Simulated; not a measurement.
# How long does HSE06 take for Zr8NO16?

The system is a supercell of composition Zr8NO16 with a charge of +1 per cell. A run at the HSE06 level (25 atoms, 1×1×1 shifted k mesh) needed 12 s, on 8 threads of an AMD EPYC 9R45 (Zen 5), building on an earlier run. Every run below took under a minute.

Cell: 25 atoms, edges of 7.358 Å, angles of 121°, 121° and 88.2°, 11.08 Å³ per atom. Single points with forces, computed with an electronic-structure code. Settings: a 1×1×1 shifted k mesh; spin-polarised; total moment held. Each run used 8 threads of an AMD EPYC 9R45 (Zen 5).

| Method | Basis | Gap (eV) | Largest force (eV/Å) | Net moment (μB) | Wall time | Notes |
| --- | --- | --- | --- | --- | --- | --- |
| PBE | PAW (an earlier set), 550 eV | 1.14 | 0.018 | 2.00 | 2.0 s |  |
| r²SCAN | PAW (an earlier set), 500 eV | 1.88 | 0.427 | 2.00 | 3.1 s |  |
| HSE06 | PAW (an earlier set), 420 eV | 3.10 | 1.302 | 2.00 | 12 s | started from an earlier run; also populations, field gradients and analysis of states |

No ratio to PBE is drawn for r²SCAN or HSE06, since the runs differ in settings.

The HSE06 run was launched with `dft run input.yaml --threads 8 --pin off --max-ram 18841MiB --backend cpu --events-out ev --progress --plain --runs-dir out`.

Each time is the wall time of a single run on a host shared with other jobs, which makes it rough. The times of the program are those of a development build of December 2026. With spin, its times can include a search for a lower state. Gaps lie between the cell's highest filled and lowest empty level on the k mesh. The 1×1×1 mesh is coarse, and a denser one would cost more. The results hold for the settings shown, and need not be converged.
